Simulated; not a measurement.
# Ni2O2 at 3 levels of theory: results, times and hardware

Ni2O2 has 4 atoms, and is taken here with a charge of +1 and with spin multiplicity 2. A run at the PBE0-D4/def2-TZVP level (152 basis functions) finished in 13 s, on 4 threads of an Arm Neoverse V2, building on an earlier run. Every run below took under a minute.

Neighbour distances: Ni–Ni 2.25 Å, Ni–O 1.62 to 1.71 Å. Single points, computed with an electronic-structure code. Settings: def2-TZVP (152 functions); unrestricted; no search from other starts; started from an earlier run. Hardware for each run: 4 threads of an Arm Neoverse V2.

| Method | Energy (hartree) | Wall time |
| --- | --- | --- |
| PBE-D4 | −3166.22716 | 3.7 s |
| r²SCAN-D4 | −3166.72633 | 18 s |
| PBE0-D4 | −3166.14151 | 13 s |

No ratio to PBE-D4 is drawn for r²SCAN-D4 or PBE0-D4, because of a start from an earlier run. ⟨S²⟩ of the unrestricted determinant reaches 2.51, against 0.75 for a pure spin state.

The PBE0-D4 run was launched with `dft run in.yaml --threads 4 --pin off --events-out ev --progress --plain --max-ram 3916MiB`.

Times are wall-clock times, each measured once on a shared host, where other jobs can slow it. The program was a development build of December 2026, and later builds may differ in speed. The results hold for the settings shown, and need not be converged.
